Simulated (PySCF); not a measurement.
# The cost of calculations on C4H7N

C4H7N (SMILES NC1C2CC12) has 12 atoms, and is taken here as neutral and with spin multiplicity 1. An NMR calculation at the PBE0/pcSseg-1 level (120 basis functions) finished in 7.8 s in PySCF, on 1 thread of an Arm Neoverse V2. Every run below took under a minute.

Neighbour distances: C–N 1.42 Å, C–C 1.49 to 1.51 Å, N–H 1.02 Å, C–H 1.09 to 1.10 Å. NMR calculations, run with PySCF 2.14.0 (with in-house routines). Settings: density fitting. Each run used 1 thread of an Arm Neoverse V2.
- CAM-B3LYP (pcSseg-2, 278 functions): 34 s; mean C shielding 161.1 ppm, mean H shielding 30.30 ppm, HOMO–LUMO gap 9.47 eV
- PBE0 (pcSseg-1, 120 functions; also field gradients): 7.8 s; mean C shielding 164.3 ppm, mean H shielding 30.41 ppm, HOMO–LUMO gap 8.24 eV

No cost ratio is given, since the runs differ in settings.

Each time is the wall time of a single run on a host shared with other jobs, which makes it rough. The results hold for the settings shown, and need not be converged.
